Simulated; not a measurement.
How long does PBE0 take for CCl2InN?

CCl2InN has 5 atoms, and is taken here with a charge of +1 and with spin multiplicity 2. A run at the PBE0-D4/def2-TZVP level (186 basis functions) took 14 s, on 4 threads of an Arm Neoverse V2, building on an earlier run. Every run below took under a minute.

Neighbour distances: In–Cl 2.32 Å, In–C 2.10 Å, C–N 1.16 Å. Single points, computed with an electronic-structure code. Settings: def2-TZVP (186 functions); unrestricted; no search from other starts; core potential; started from an earlier run. Hardware for each run: 4 threads of an Arm Neoverse V2.

Method     Energy (hartree)  Wall time
PBE-D4     −1202.66058       5.5 s
r²SCAN-D4  −1203.08776       21 s
PBE0-D4    −1202.70436       14 s

No ratio to PBE-D4 is drawn for r²SCAN-D4 or PBE0-D4, because of a start from an earlier run.

The PBE0-D4 run was launched with:
    dft run in.yaml --threads 4 --pin off --events-out ev --progress --plain --max-ram 3916MiB

Each time is the wall time of a single run on a host shared with other jobs, which makes it rough. The program was a development build of December 2026, and later builds may differ in speed. The results hold for the settings shown, and need not be converged.
